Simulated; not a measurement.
# GaBH3F at 6 levels of theory: results, times and hardware

GaBH3F has 6 atoms, and is taken here as neutral and with spin multiplicity 1. A run at the CCSD(T)/def2-TZVPP level (152 basis functions) finished in 31 s, on 2 threads of an Arm Neoverse V1. Every run below took under a minute.

Neighbour distances: Ga–B 2.10 Å, B–F 1.34 Å, Ga–H 1.61 Å, B–H 1.23 Å. Single points, run with an electronic-structure code. Settings: def2-TZVPP (152 functions). Each one ran with 2 threads of an Arm Neoverse V1.
- PBE-D4: 1.5 s; energy −2050.98094 hartree
- r²SCAN-D4: 3.4 s; energy −2051.33735 hartree
- B3LYP-D4: 2.2 s; energy −2051.47599 hartree
- PBE0-D4: 2.2 s; energy −2051.02160 hartree, HOMO–LUMO gap 4.58 eV
- ωB97M-V: 7.5 s; energy −2051.25410 hartree
- CCSD(T) (11 frozen orbitals): 31 s; energy −2049.79264 hartree, correlation energy −0.63024 hartree

With matching settings and hardware, r²SCAN-D4 took about 2.3 times as long as PBE-D4, ωB97M-V about 5.0 times and CCSD(T) about 20 times.

The CCSD(T) run was launched with `dft run in.yaml --threads 2 --pin off --events-out ev --progress --plain --max-ram 4352MiB`.

Each time is the wall time of a single run on a shared host, where other jobs can slow it. The program was a development build of December 2026, and later builds may differ in speed. Unless noted, its times include a search for a lower state from other starts. Results belong to these settings; their convergence is not shown here.
